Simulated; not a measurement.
# Timings for CHAlN: PBE, CCSD(T) and more

CHAlN has 4 atoms, and is taken here with a charge of +1 and with spin multiplicity 3, which need not be its ground state. A run at the CCSD(T)/def2-QZVPP level (214 basis functions) took 47 s, on 4 threads of an Arm Neoverse V2. Every run below took under a minute.

Neighbour distances: Al–N 2.01 Å, Al–C 2.16 Å, C–N 1.22 Å, C–H 1.10 Å. Single points, computed with an electronic-structure code.

| Method | Basis | Energy (hartree) | Correlation energy (hartree) | Wall time | Hardware | Notes |
| --- | --- | --- | --- | --- | --- | --- |
| LDA | cc-pVDZ (51 functions) | −333.64126 | – | 1.1 s | 1 thread, Arm Neoverse V2 | unrestricted |
| PBE | cc-pVDZ (51 functions) | −335.26119 | – | 2.4 s | 1 thread, Arm Neoverse V2 | unrestricted |
| r²SCAN | cc-pVDZ (51 functions) | −335.43182 | – | 6.5 s | 1 thread, Arm Neoverse V2 | unrestricted; also forces |
| HF | cc-pVDZ (51 functions) | −334.48961 | – | 0.51 s | 1 thread, Arm Neoverse V2 | unrestricted |
| B3LYP | cc-pVDZ (51 functions) | −335.52448 | – | 4.0 s | 1 thread, Arm Neoverse V2 | unrestricted |
| PBE0 | cc-pVDZ (51 functions) | −335.28324 | – | 3.7 s | 1 thread, Arm Neoverse V2 | unrestricted; also forces |
| r²SCAN0 | cc-pVDZ (51 functions) | −335.41122 | – | 6.5 s | 1 thread, Arm Neoverse V2 | unrestricted |
| B2PLYP | cc-pVDZ (51 functions) | −335.30042 | – | 2.9 s | 1 thread, Arm Neoverse V2 | 7 frozen orbitals; unrestricted |
| RPA@PBE | cc-pVDZ (51 functions) | −334.95418 | −0.49050 | 4.2 s | 1 thread, Arm Neoverse V2 | 7 frozen orbitals; unrestricted |
| SC-NEVPT2(10,10) | cc-pVDZ (51 functions) | −334.77449 | – | 15 s | 1 thread, Arm Neoverse V2 | frozen core; restricted open-shell |
| CCSD(T) | cc-pVDZ (51 functions) | −334.81687 | −0.32726 | 6.5 s | 1 thread, Arm Neoverse V2 | 7 frozen orbitals; unrestricted; also forces |
| CCSD(T) | def2-TZVPP (118 functions) | −334.91651 | −0.39149 | 20 s | 1 × NVIDIA H100 + 2 threads, AMD EPYC 7R13 (Zen 3) | 7 frozen orbitals; unrestricted |
| CCSD(T) | def2-QZVPP (214 functions) | −334.94901 | −0.41337 | 47 s | 4 threads, Arm Neoverse V2 | 7 frozen orbitals; unrestricted |
| CCSDT(Q) | cc-pVDZ (51 functions) | −334.81917 | −0.32956 | 38 s | 1 thread, Arm Neoverse V2 | 7 frozen orbitals; unrestricted |

No ratio to PBE/cc-pVDZ is drawn for the higher levels, because of different hardware or settings or searches for a lower state. CCSDT(Q)/cc-pVDZ lies 2.30 millihartree below CCSD(T)/cc-pVDZ.

The CCSD(T)/def2-QZVPP run was launched with `dft run in.yaml --threads 4 --pin off --events-out ev --progress --plain --max-ram 9574MiB`.

Each time is the wall time of a single run on a host shared with other jobs, which makes it rough. Other jobs may have used the GPU too. The program was a development build of December 2026, and later builds may differ in speed. Unless noted, its times include a search for a lower state from other starts. Results belong to these settings; their convergence is not shown here.
